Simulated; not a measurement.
C30H20F5O3PS: results and run times by method

C30H20F5O3PS (SMILES O=S(=O)([O-])c1c(F)c(F)c(F)c(F)c1F.c1ccc([P+](c2ccccc2)(c2ccccc2)c2ccccc2)cc1) has 60 atoms, and is taken here as neutral and with spin multiplicity 1. A run at the RPA@HSE06/def2-SVP level (668 basis functions) needed 16 s, on one NVIDIA H100 GPU and 2 threads of an AMD EPYC 7R13 (Zen 3). Every run below took under a minute.

Neighbour distances include: S–O 1.48 to 1.52 Å, C–S 1.85 Å, C–P 1.81 to 1.84 Å, C–F 1.34 Å. No bond of normal length joins C6F5O3S and C24H20P, which come within 1.94 Å. Single points, computed with an electronic-structure code. Settings: def2-SVP (668 functions); no search from other starts; density fitting. Each one ran with one NVIDIA H100 GPU and 2 threads of an AMD EPYC 7R13 (Zen 3).

Method      Energy (hartree)  Correlation energy (hartree)  HOMO–LUMO gap (eV)  Dipole (D)  Wall time  Notes
BLYP-D4     −2617.56812       –                             2.29                –           9.5 s      started from an earlier run
PBE-D4      −2615.58330       –                             2.25                12.32       38 s       started from an earlier run; also forces
r²SCAN-D4   −2616.94287       –                             2.73                12.73       16 s       started from an earlier run; also forces
PBE0-D4     −2615.70077       –                             4.64                –           16 s       started from an earlier run
r²SCAN0-D4  −2616.68265       –                             4.98                –           11 s       started from an earlier run
r²SCANh-D4  −2616.83563       –                             3.62                –           13 s       started from an earlier run
RPA@HSE06   −2613.77135       −8.08838                      –                   –           16 s       no frozen orbitals

No ratio to PBE-D4 is drawn for the higher levels, because of different settings or a start from an earlier run.

The RPA@HSE06 run was launched with:
    dft run in.yaml --threads 2 --pin off --events-out ev --progress --plain --max-ram 32768MiB --backend cuda --devices 0, --max-vram 18GiB

Times are wall-clock times, each measured once on a host shared with other jobs, which makes it rough. Other jobs may have used the GPU too. The program was a development build of December 2026, and later builds may differ in speed. Results belong to these settings; their convergence is not shown here.
